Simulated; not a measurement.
# How long does HSE06 take for PdSi53?

The system is a supercell of composition PdSi53 with a charge of +1 per cell. A run at the HSE06 level (54 atoms, 1×1×1 shifted k mesh) finished in 26 s, on one NVIDIA H100 GPU and 4 threads of an AMD EPYC 7R13 (Zen 3), building on an earlier run.

Cell: 54 atoms, edges of 11.603 Å, angles of 60°, 20.46 Å³ per atom. Single points with forces, computed with an electronic-structure code. Settings: spin-polarised; total moment held. Each run used one NVIDIA H100 GPU and 4 threads of an AMD EPYC 7R13 (Zen 3).

| Method | Basis | k mesh | Gap (eV) | Largest force (eV/Å) | Net moment (μB) | Wall time | Notes |
| --- | --- | --- | --- | --- | --- | --- | --- |
| r²SCAN | PAW (an earlier set), 500 eV | 2×2×2 shifted | none | 0.015 | 1.00 | 6.5 s |  |
| HSE06 | PAW (an earlier set), 420 eV | 1×1×1 shifted | – | 0.642 | – | 26 s | started from an earlier run; also populations, field gradients and analysis of states |

No cost ratio is given, since the runs differ in settings. At one k point in this cell, the results of HSE06 may be off.

Each time is the wall time of a single run on a shared host, where other jobs can slow it. Other jobs may have used the GPU too. The times of the program are those of a development build of December 2026. With spin, its times can include a search for a lower state. Results belong to these settings; their convergence is not shown here.
